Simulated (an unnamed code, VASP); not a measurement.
# What PBE and r²SCAN cost for AlH

The system is a crystal of composition AlH. A run at the r²SCAN level (2 atoms, 12×12×12 k mesh) needed 38 s in VASP, with 1 MPI rank on an Intel Xeon 6975P-C (Granite Rapids).

Starting cell: 2 atoms, space group Fm-3m, edges of 2.855 Å, angles of 60°, 8.22 Å³ per atom. Relaxation of cell and atoms, computed with the unnamed code. Settings: plane waves to 420 eV with PAW; an 8×8×8 k mesh; no spin polarisation; PBE. Result: relaxed volume 9.49 Å³/atom, no gap.

Another cell: 2 atoms, space group Fm-3m, edges of 3.371 Å, angles of 60°, 13.55 Å³ per atom. Single point with fields on a grid, run with VASP 6.6.1. Settings: plane waves to 550 eV with PAW (Al, H); a 12×12×12 k mesh; no spin polarisation. r²SCAN took 38 s with 1 MPI rank on an Intel Xeon 6975P-C (Granite Rapids). Result: no gap, pressure −13.5 GPa.

The time of r²SCAN includes a first step with PBE, which took 7.5 s.

Each step of the r²SCAN run was launched with `mpirun -np 1 vasp_std > vasp.out`.

Each time is the wall time of a single run on a shared host, where other jobs can slow it. Results belong to these settings; their convergence is not shown here.
